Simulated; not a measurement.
# What HF and r²SCAN cost for C3H7GaN2

C3H7GaN2 has 13 atoms, and is taken here as neutral and with spin multiplicity 1. A run at the r²SCAN-D4/def2-SVP level (137 basis functions) finished in 2.4 s, on 2 threads of an AMD EPYC 7R43 (Zen 3).

Neighbour distances include: Ga–C 2.09 to 2.26 Å, C–N 1.16 to 1.44 Å, C–C 1.41 Å, Ga–H 1.60 Å. Single points, computed with an electronic-structure code. Hardware for each run: 2 threads of an AMD EPYC 7R43 (Zen 3).

| Method | Basis | Energy (hartree) | HOMO–LUMO gap (eV) | Wall time | Notes |
| --- | --- | --- | --- | --- | --- |
| r²SCAN-D4 | def2-SVP (137 functions) | −2152.28051 | 3.46 | 2.4 s | no search from other starts |
| HF | STO-3G (50 functions) | −2124.55266 | – | 0.40 s |  |

No cost ratio is given, since the runs differ in settings.

The r²SCAN-D4/def2-SVP run was launched with `dft run input.yaml --threads 2 --pin off --max-ram 5220MiB --events-out events.jsonl --progress --plain --runs-dir runs`.

Times are wall-clock times, each measured once on a host shared with other jobs, which makes it rough. The times of the program are those of a development build of December 2026. Unless noted, its times include a search for a lower state from other starts. Results belong to these settings; their convergence is not shown here.
